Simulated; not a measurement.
# The cost of calculations on SiNO2

SiNO2 has 4 atoms, and is taken here with a charge of −1 and with spin multiplicity 1. A run at the r²SCAN-D4/def2-SVPD level (90 basis functions) finished in 1.5 s, on 2 threads of an Arm Neoverse V1. Every run below took under ten seconds.

Neighbour distances: Si–O 1.54 to 1.62 Å, N–O 1.29 Å. Single points, computed with an electronic-structure code. Hardware for each run: 2 threads of an Arm Neoverse V1.
- r²SCAN-D4 (def2-SVPD, 90 functions; no search from other starts): 1.5 s; energy −494.24179 hartree
- HF (STO-3G, 24 functions): 0.12 s; energy −486.68503 hartree

No cost ratio is given, since the runs differ in settings.

The r²SCAN-D4/def2-SVPD run was launched with `dft run input.yaml --threads 2 --pin off --max-ram 4350MiB --events-out events.jsonl --progress --plain --runs-dir runs`.

Each time is the wall time of a single run on a shared host, where other jobs can slow it. The times of the program are those of a development build of December 2026. Unless noted, its times include a search for a lower state from other starts. The results hold for the settings shown, and need not be converged.
